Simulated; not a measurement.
# Si2H4O2F2: results and run times by method

Si2H4O2F2 (SMILES O[SiH2]O[SiH](F)F) has 10 atoms, and is taken here as neutral and with spin multiplicity 1. A run at the CCSD(T)/def2-TZVPP level (264 basis functions) finished in 2.3 min, on 4 threads of an Intel Xeon at 2.8 GHz. Every run below took under five minutes.

Neighbour distances: Si–F 1.58 Å, Si–O 1.60 to 1.64 Å, Si–H 1.46 to 1.48 Å, O–H 0.96 Å. Single points, computed with an electronic-structure code. Each one ran with 4 threads of an Intel Xeon at 2.8 GHz.

| Method | Basis | Energy (hartree) | Correlation energy (hartree) | HOMO–LUMO gap (eV) | Dipole (D) | Wall time | Notes |
| --- | --- | --- | --- | --- | --- | --- | --- |
| PBE-D4 | def2-TZVPP (264 functions) | −931.34521 | – | 7.18 | 2.39 | 2.0 s | also forces |
| r²SCAN-D4 | def2-TZVPP (264 functions) | −931.79766 | – | 8.12 | 2.43 | 3.7 s | also forces |
| PBE0-D4 | def2-TZVPP (264 functions) | −931.40564 | – | 9.52 | – | 2.7 s |  |
| ωB97M-V | def2-TZVPP (264 functions) | −931.87243 | – | 13.34 | 2.44 | 9.5 s | also forces |
| ωB97X-V | def2-TZVPP (264 functions) | −931.78907 | – | 13.94 | – | 6.0 s |  |
| B2PLYP | def2-TZVPP (264 functions) | −931.56935 | – | – | – | 4.6 s | 14 frozen orbitals |
| MP2 | def2-QZVPP (488 functions) | −930.64767 | −1.31054 | – | – | 16 s | 14 frozen orbitals |
| CCSD(T) | def2-TZVPP (264 functions) | −930.56539 | −1.26550 | – | – | 2.3 min | 14 frozen orbitals |

On like hardware and at like settings, r²SCAN-D4/def2-TZVPP took about 1.8 times as long as PBE-D4/def2-TZVPP, and ωB97M-V/def2-TZVPP about 4.7 times. No ratio to PBE-D4/def2-TZVPP is drawn for the other higher levels, since the runs differ in settings.

The CCSD(T)/def2-TZVPP run was launched with `dft run in.yaml --threads 4 --pin off --events-out ev --progress --plain --max-ram 10444MiB`.

Times are wall-clock times, each measured once on a host shared with other jobs, which makes it rough. The times of the program are those of a development build of December 2026. Unless noted, its times include a search for a lower state from other starts. The results hold for the settings shown, and need not be converged.
